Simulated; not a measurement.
# CH6AlMgSi: results and run times by method

CH6AlMgSi has 10 atoms, and is taken here as neutral and with spin multiplicity 2. A run at the CCSD(T)/def2-SVP level (98 basis functions) took 34 s, on 2 threads of an Intel Xeon at 2.5 GHz (Skylake/Cascade Lake).

Neighbour distances include: Al–Si 2.56 Å, Mg–Si 2.80 Å, Mg–Al 2.87 Å, Si–C 1.91 Å. Single points, computed with an electronic-structure code. Settings: unrestricted. Each run used 2 threads of an Intel Xeon at 2.5 GHz (Skylake/Cascade Lake).

| Method | Basis | Energy (hartree) | Correlation energy (hartree) | Dipole (D) | Wall time | Notes |
| --- | --- | --- | --- | --- | --- | --- |
| PBE0 | def2-TZVPD (212 functions) | −773.31324 | – | 0.83 | 29 s | also forces |
| MP2 | def2-TZVPP (231 functions) | −772.39126 | −0.57740 | – | 19 s | 12 frozen orbitals |
| CCSD(T) | def2-SVP (98 functions) | −771.91764 | −0.40820 | – | 34 s | 12 frozen orbitals |

No ratio to PBE0/def2-TZVPD is drawn for MP2/def2-TZVPP or CCSD(T)/def2-SVP, since the runs differ in settings.

The CCSD(T)/def2-SVP run was launched with `dft run input.yaml --threads 2 --pin off --max-ram 4350MiB --events-out events.jsonl --progress --plain --runs-dir runs`.

Times are wall-clock times, each measured once on a shared host, where other jobs can slow it. The times of the program are those of a development build of December 2026. Unless noted, its times include a search for a lower state from other starts. The results hold for the settings shown, and need not be converged.
